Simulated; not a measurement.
Si5P3 at 2 levels of theory: results, times and hardware

The system is a crystal of composition Si5P3. A run at the r²SCAN level (16 atoms, 12×12×1 k mesh) finished in 1.9 min, on 1 thread of an Intel Xeon at 2.5 GHz (Skylake/Cascade Lake).

Cell: 16 atoms, space group P-3m1, edges of 3.622, 3.622 and 31.757 Å, angles of 90°, 90° and 120°, 22.55 Å³ per atom. Single points with forces and stress, run with an electronic-structure code. Settings: no spin polarisation. Each one ran with 1 thread of an Intel Xeon at 2.5 GHz (Skylake/Cascade Lake).

Method  Basis        k mesh   Gap (eV)  Pressure (GPa)  Largest force (eV/Å)  Wall time
PBE     PAW, 420 eV  6×6×1    0.68      0.1             0.020                 22 s
r²SCAN  PAW, 500 eV  12×12×1  0.85      −1.4            0.212                 1.9 min

No cost ratio is given, since the runs differ in settings.

The r²SCAN run was launched with:
    dft run input.yaml --threads 1 --pin off --max-ram 2560MiB --backend cpu --events-out ev --progress --plain --runs-dir out

Times are wall-clock times, each measured once on a shared host, where other jobs can slow it. The times of the program are those of a development build of December 2026. Gaps are read on the k mesh, which can miss the band edges. The results hold for the settings shown, and need not be converged.
